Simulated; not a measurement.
# How long does r²SCAN take for C3H9FSSi2?

C3H9FSSi2 (SMILES FC1CC1[SiH2]S[SiH3]) has 16 atoms, and is taken here as neutral and with spin multiplicity 1. A run at the r²SCAN-D4/def2-SVP level (155 basis functions) took 2.7 s, on 4 threads of an Arm Neoverse V1. Every run below took under ten seconds.

Neighbour distances include: Si–S 2.15 Å, Si–C 1.89 Å, C–F 1.37 Å, C–C 1.49 to 1.51 Å. Single points, computed with an electronic-structure code. Each one ran with 4 threads of an Arm Neoverse V1.
- r²SCAN-D4 (def2-SVP, 155 functions; no search from other starts): 2.7 s; energy −1196.10139 hartree
- HF (STO-3G, 56 functions): 0.24 s; energy −1179.90119 hartree

No ratio is drawn from the two times, since the runs differ in settings.

The r²SCAN-D4/def2-SVP run was launched with `dft run input.yaml --threads 4 --pin off --max-ram 7830MiB --events-out events.jsonl --progress --plain --runs-dir runs`.

Each time is the wall time of a single run on a host shared with other jobs, which makes it rough. The times of the program are those of a development build of December 2026. Unless noted, its times include a search for a lower state from other starts. The results hold for the settings shown, and need not be converged.
